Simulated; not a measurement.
# How long does CCSD(T) take for InGa2?

InGa2 has 3 atoms, and is taken here as neutral and with spin multiplicity 4, which need not be its ground state. A run at the CCSD(T)/def2-TZVPP level (146 basis functions) finished in 36 s, on 4 threads of an Arm Neoverse V2, building on an earlier run. Every run below took under a minute.

Neighbour distances: In–Ga 2.75 Å, Ga–Ga 2.57 Å. Single points, run with an electronic-structure code. Settings: unrestricted; no search from other starts; core potential; started from an earlier run. Each one ran with 4 threads of an Arm Neoverse V2.

| Method | Basis | Energy (hartree) | Correlation energy (hartree) | Wall time | Notes |
| --- | --- | --- | --- | --- | --- |
| LDA | def2-TZVP (146 functions) | −4033.48451 | – | 1.4 s |  |
| PBE-D4 | def2-TZVP (146 functions) | −4039.28013 | – | 2.2 s |  |
| r²SCAN-D4 | def2-TZVP (146 functions) | −4039.89108 | – | 4.8 s |  |
| BHLYP-D4 | def2-TZVP (146 functions) | −4039.71889 | – | 5.5 s |  |
| PBE0-D4 | def2-TZVP (146 functions) | −4039.34255 | – | 4.4 s |  |
| ωB97M-V | def2-TZVP (146 functions) | −4039.57321 | – | 18 s |  |
| PBE-QIDH | def2-TZVP (146 functions) | −4038.43771 | – | 7.5 s | 22 frozen orbitals |
| MP2 | def2-TZVP (146 functions) | −4036.38279 | −0.66768 | 4.2 s | 22 frozen orbitals |
| RPA@PBE | def2-TZVP (146 functions) | −4036.62987 | −0.98030 | 3.9 s | 22 frozen orbitals |
| CCSD(T) | def2-TZVPP (146 functions) | −4036.40236 | −0.68725 | 36 s | 22 frozen orbitals |

No ratio to PBE-D4/def2-TZVP is drawn for the higher levels, because of different settings or a start from an earlier run.

The CCSD(T)/def2-TZVPP run was launched with `dft run in.yaml --threads 4 --pin off --events-out ev --progress --plain --max-ram 3916MiB`.

Times are wall-clock times, each measured once on a host shared with other jobs, which makes it rough. The program was a development build of December 2026, and later builds may differ in speed. Results belong to these settings; their convergence is not shown here.
